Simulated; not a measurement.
# CH4FGaOSi: results and run times by method

CH4FGaOSi has 9 atoms, and is taken here as neutral and with spin multiplicity 3, which need not be its ground state. A run at the MP2/aug-cc-pVTZ level (339 basis functions) needed 4.7 min, on 4 threads of an AMD EPYC 7B13 (Zen 3). Every run below took under five minutes.

Neighbour distances include: Ga–Si 2.55 Å, Ga–F 1.73 Å, Ga–O 1.83 Å, Ga–C 1.97 Å. Single point with forces, run with an electronic-structure code. Settings: aug-cc-pVTZ (339 functions); unrestricted. MP2 (17 frozen orbitals) took 4.7 min on 4 threads of an AMD EPYC 7B13 (Zen 3). Result: energy −2427.67846 hartree, correlation energy −0.94196 hartree.

Another geometry was used too. Neighbour distances include: Ga–Si 2.77 Å, Ga–F 1.60 Å, Ga–O 2.10 Å, Ga–C 2.37 Å. The geometry need not be a minimum. Single point, run with an electronic-structure code. Settings: ANO-RCC-VTZP (223 functions); unrestricted. LDA took 69 s on 4 threads of an AMD EPYC 7B13 (Zen 3). Result: energy −2443.76361 hartree.

The MP2/aug-cc-pVTZ run was launched with `dft run in.yaml --threads 4 --pin off --events-out ev --progress --plain --max-ram 10444MiB`.

Each time is the wall time of a single run on a host shared with other jobs, which makes it rough. The times of the program are those of a development build of December 2026. Unless noted, its times include a search for a lower state from other starts. Results belong to these settings; their convergence is not shown here.
